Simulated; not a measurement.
# CH2AlF2 at 6 levels of theory: results, times and hardware

CH2AlF2 has 6 atoms, and is taken here with a charge of −1 and with spin multiplicity 1. A run at the CCSD(T)/def2-TZVPPD level (199 basis functions) took 76 s, on 2 threads of an Arm Neoverse V1. Every run below took under five minutes.

Neighbour distances include: Al–F 1.70 Å, Al–C 1.84 Å, C–F 1.42 Å, Al–H 1.61 Å. Single points, computed with an electronic-structure code. Settings: def2-TZVPPD (199 functions). Each one ran with 2 threads of an Arm Neoverse V1.

| Method | Energy (hartree) | Correlation energy (hartree) | HOMO–LUMO gap (eV) | Wall time | Notes |
| --- | --- | --- | --- | --- | --- |
| PBE-D4 | −481.21991 | – | – | 2.2 s |  |
| r²SCAN-D4 | −481.45963 | – | – | 4.3 s |  |
| B3LYP-D4 | −481.62845 | – | – | 3.4 s |  |
| PBE0-D4 | −481.23763 | – | 3.33 | 2.8 s |  |
| ωB97M-V | −481.50910 | – | – | 10 s |  |
| CCSD(T) | −480.77566 | −0.81367 | – | 76 s | 8 frozen orbitals |

On like hardware and at like settings, r²SCAN-D4 took about 2.0 times as long as PBE-D4, ωB97M-V about 4.5 times and CCSD(T) about 34 times. The highest filled level lies above zero in at least one run, where the extra charge is then held only by the finite basis.

The CCSD(T) run was launched with `dft run in.yaml --threads 2 --pin off --events-out ev --progress --plain --max-ram 4352MiB`.

Each time is the wall time of a single run on a shared host, where other jobs can slow it. The program was a development build of December 2026, and later builds may differ in speed. Unless noted, its times include a search for a lower state from other starts. Results belong to these settings; their convergence is not shown here.
